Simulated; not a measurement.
Timings for C2H6Ga: PBE, CCSD(T) and more

C2H6Ga (SMILES [CH2][GaH][CH3]) has 9 atoms, and is taken here as neutral and with spin multiplicity 2. A run at the CCSD(T)/def2-SVP level (90 basis functions) needed 15 s, on 2 threads of an Arm Neoverse V1. Every run below took under a minute.

Neighbour distances: Ga–C 1.94 to 1.97 Å, Ga–H 1.57 Å, C–H 1.10 Å. Single points, computed with an electronic-structure code. Settings: unrestricted. Each one ran with 2 threads of an Arm Neoverse V1.

Method   Basis                       Energy (hartree)  Correlation energy (hartree)  Wall time  Notes
MP2      def2-TZVPP (194 functions)  −2003.01487       −0.55803                      4.8 s      11 frozen orbitals
CCSD(T)  def2-SVP (90 functions)     −2002.64589       −0.52577                      15 s       11 frozen orbitals

No cost ratio is given, since the runs differ in settings.

Another geometry was used too. Neighbour distances: Ga–C 1.94 to 1.97 Å, Ga–H 1.58 Å, C–H 1.10 Å. Single points, run with an electronic-structure code. Settings: def2-SVP (90 functions); unrestricted. Each one ran with 1 thread of an AMD EPYC 7B13 (Zen 3).

Method  Energy (hartree)  Wall time
PBE     −2003.88125       2.5 s
B3LYP   −2004.35208       3.9 s

No cost ratio is given, since the runs differ in settings.

Another geometry was used too. Neighbour distances: Ga–C 1.98 to 2.02 Å, Ga–H 1.58 Å, C–H 1.09 to 1.10 Å. Single point, computed with an electronic-structure code. Settings: def2-SVP (90 functions); unrestricted; no search from other starts. r²SCAN-D4 took 2.5 s on 2 threads of an Arm Neoverse V1. Result: energy −2004.23890 hartree.

The CCSD(T)/def2-SVP run was launched with:
    dft run input.yaml --threads 2 --pin off --max-ram 4350MiB --events-out events.jsonl --progress --plain --runs-dir runs

Each time is the wall time of a single run on a shared host, where other jobs can slow it. The program was a development build of December 2026, and later builds may differ in speed. Unless noted, its times include a search for a lower state from other starts. The results hold for the settings shown, and need not be converged.
